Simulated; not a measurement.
# C5H5F6FeIP2 at 3 levels of theory: results, times and hardware

C5H5F6FeIP2 has 20 atoms, and is taken here with a charge of +1 and with spin multiplicity 2. A run at the PBE0-D4/def2-SVP level (272 basis functions) took 36 s, on 6 threads of an Intel Xeon at 2.7 GHz.

Neighbour distances include: Fe–I 2.60 Å, Fe–P 2.07 Å, Fe–C 2.06 to 2.09 Å, P–F 1.58 to 1.59 Å. Single points, run with an electronic-structure code. Settings: def2-SVP (272 functions); unrestricted; no search from other starts; core potential. Each one ran with 6 threads of an Intel Xeon at 2.7 GHz.

| Method | Energy (hartree) | Wall time | Notes |
| --- | --- | --- | --- |
| PBE-D4 | −3034.44927 | 11 s | started from an earlier run |
| r²SCAN-D4 | −3035.46610 | 21 s | started from an earlier run |
| PBE0-D4 | −3034.48570 | 36 s |  |

No ratio to PBE-D4 is drawn for r²SCAN-D4 or PBE0-D4, because of different settings or a start from an earlier run.

The PBE0-D4 run was launched with `dft run in.yaml --threads 6 --pin off --events-out ev --progress --plain --max-ram 7833MiB`.

Times are wall-clock times, each measured once on a shared host, where other jobs can slow it. The times of the program are those of a development build of December 2026. The results hold for the settings shown, and need not be converged.
